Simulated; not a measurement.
# AlGeHOCl at 2 levels of theory: results, times and hardware

AlGeHOCl (SMILES [Cl][Al][O][GeH]) has 5 atoms, and is taken here as neutral and with spin multiplicity 2. A run at the r²SCAN-D4/def2-SVP level (87 basis functions) needed 5.7 s, on 1 thread of an Intel Xeon at 2.7 GHz.

Neighbour distances: Ge–O 1.78 Å, Al–Cl 2.05 Å, Al–O 1.69 Å, Ge–H 1.68 Å. Single points, computed with an electronic-structure code. Settings: unrestricted. Hardware for each run: 1 thread of an Intel Xeon at 2.7 GHz.

| Method | Basis | Energy (hartree) | Wall time | Notes |
| --- | --- | --- | --- | --- |
| r²SCAN-D4 | def2-SVP (87 functions) | −2854.89576 | 5.7 s | no search from other starts |
| HF | STO-3G (42 functions) | −2819.80755 | 1.2 s |  |

No ratio is drawn from the two times, since the runs differ in settings.

The r²SCAN-D4/def2-SVP run was launched with `dft run input.yaml --threads 1 --pin off --max-ram 2610MiB --events-out events.jsonl --progress --plain --runs-dir runs`.

Each time is the wall time of a single run on a shared host, where other jobs can slow it. The times of the program are those of a development build of December 2026. Unless noted, its times include a search for a lower state from other starts. The results hold for the settings shown, and need not be converged.
